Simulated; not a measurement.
# Ru2Al3: results and run times by method

Ru2Al3 has 5 atoms, and is taken here as neutral and with spin multiplicity 2. A run at the PBE0-D4/def2-TZVPD level (209 basis functions) needed 46 s, on 4 threads of an Arm Neoverse V1. Every run below took under a minute.

Neighbour distances: Ru–Ru 2.89 Å, Ru–Al 2.36 Å. Single points, run with an electronic-structure code. Settings: def2-TZVPD (209 functions); unrestricted; no search from other starts; core potential. Each run used 4 threads of an Arm Neoverse V1.
- PBE-D4 (started from an earlier run): 17 s; energy −916.88252 hartree
- r²SCAN-D4 (started from an earlier run): 47 s; energy −917.19118 hartree
- PBE0-D4: 46 s; energy −916.81242 hartree

No ratio to PBE-D4 is drawn for r²SCAN-D4 or PBE0-D4, because of different settings or a start from an earlier run. ⟨S²⟩ of the unrestricted determinant reaches 1.06, against 0.75 for a pure spin state.

The PBE0-D4 run was launched with `dft run in.yaml --threads 4 --pin off --events-out ev --progress --plain --max-ram 4787MiB`.

Times are wall-clock times, each measured once on a host shared with other jobs, which makes it rough. The times of the program are those of a development build of December 2026. Results belong to these settings; their convergence is not shown here.
